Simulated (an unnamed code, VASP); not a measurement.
# K8Mg8F25 at 2 levels of theory: results, times and hardware

The system is a supercell of composition K8Mg8F25 with a charge of −1 per cell. A relaxation of the atoms at the HSE06 level (41 atoms, 1×1×1 shifted k mesh) finished in 15 s in the unnamed code, on one NVIDIA GB300 GPU and 8 threads of an Arm Neoverse V2.

Starting cell: 41 atoms, edges of 7.983 Å, angles of 90°, 12.41 Å³ per atom. Relaxation of the atoms, run with the unnamed code. Further output: populations and analysis of states. Settings: plane waves to 420 eV with PAW; a 1×1×1 shifted k mesh; no spin polarisation; symmetry off. HSE06 took 15 s on one NVIDIA GB300 GPU and 8 threads of an Arm Neoverse V2. Result: gap 8.87 eV.

The cell is the same as at the start above. Single point with forces and stress, run with VASP 6.6.1. Settings: plane waves to 520 eV with PAW (F, K_sv, Mg); a 1×1×1 shifted k mesh; no spin polarisation; symmetry off; PBEsol. Result: largest force 0.054 eV/Å.

The HSE06 run was launched with `dft run in.yaml --threads 8 --pin off --max-ram 118750MiB --runs-dir r --events-out ev --progress --plain --backend cuda --devices 0,`.

Times are wall-clock times, each measured once on a host shared with other jobs, which makes it rough. Other jobs may have used the GPU too. The unnamed code was a development build of December 2026, and later builds may differ in speed. Gaps lie between the cell's highest filled and lowest empty level on the k mesh. The 1×1×1 mesh is coarse, and a denser one would cost more. The results hold for the settings shown, and need not be converged.
